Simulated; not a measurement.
# What PBE and CCSD(T) cost for C2H6OZn

C2H6OZn has 10 atoms, and is taken here with a charge of +1 and with spin multiplicity 2. A run at the CCSD(T)/def2-TZVPP level (241 basis functions) took 19 s, on one NVIDIA H100 GPU and 2 threads of an AMD EPYC 7R13 (Zen 3). Every run below took under five minutes.

Neighbour distances: Zn–O 1.78 Å, Zn–C 1.92 Å, C–O 1.40 Å, C–H 1.09 to 1.10 Å. Single points, run with an electronic-structure code. Settings: unrestricted.

| Method | Basis | Energy (hartree) | Correlation energy (hartree) | Wall time | Hardware | Notes |
| --- | --- | --- | --- | --- | --- | --- |
| PBE-D4 | def2-TZVPP (241 functions) | −1933.71347 | – | 26 s | 2 threads, AMD EPYC 7R13 (Zen 3) |  |
| r²SCAN-D4 | def2-TZVPP (241 functions) | −1934.06731 | – | 55 s | 2 threads, AMD EPYC 7R13 (Zen 3) |  |
| B3LYP-D4 | def2-TZVPP (241 functions) | −1934.22898 | – | 64 s | 2 threads, AMD EPYC 7R13 (Zen 3) |  |
| PBE0-D4 | def2-TZVPP (241 functions) | −1933.73674 | – | 38 s | 2 threads, AMD EPYC 7R13 (Zen 3) |  |
| ωB97M-V | def2-TZVPP (241 functions) | −1933.98692 | – | 66 s | 2 threads, AMD EPYC 7R13 (Zen 3) |  |
| B2PLYP | def2-TZVPP (241 functions) | −1933.75317 | – | 55 s | 2 threads, AMD EPYC 7R13 (Zen 3) | 12 frozen orbitals |
| MP2 | def2-QZVPP (451 functions) | −1932.82154 | −1.11579 | 33 s | 1 × NVIDIA H100 + 2 threads, AMD EPYC 7R13 (Zen 3) | 12 frozen orbitals |
| CCSD(T) | def2-TZVPP (241 functions) | −1932.72852 | −1.07258 | 19 s | 1 × NVIDIA H100 + 2 threads, AMD EPYC 7R13 (Zen 3) | 12 frozen orbitals |

No ratio to PBE-D4/def2-TZVPP is drawn for the higher levels, because of different hardware or settings or searches for a lower state. A busy host probably lengthened the run of CCSD(T)/def2-TZVPP.

The CCSD(T)/def2-TZVPP run was launched with `dft run in.yaml --threads 2 --pin off --events-out ev --progress --plain --max-ram 32768MiB --backend cuda --devices 0, --max-vram 18GiB`.

Times are wall-clock times, each measured once on a host shared with other jobs, which makes it rough. Other jobs may have used the GPU too. The program was a development build of December 2026, and later builds may differ in speed. Unless noted, its times include a search for a lower state from other starts. Results belong to these settings; their convergence is not shown here.
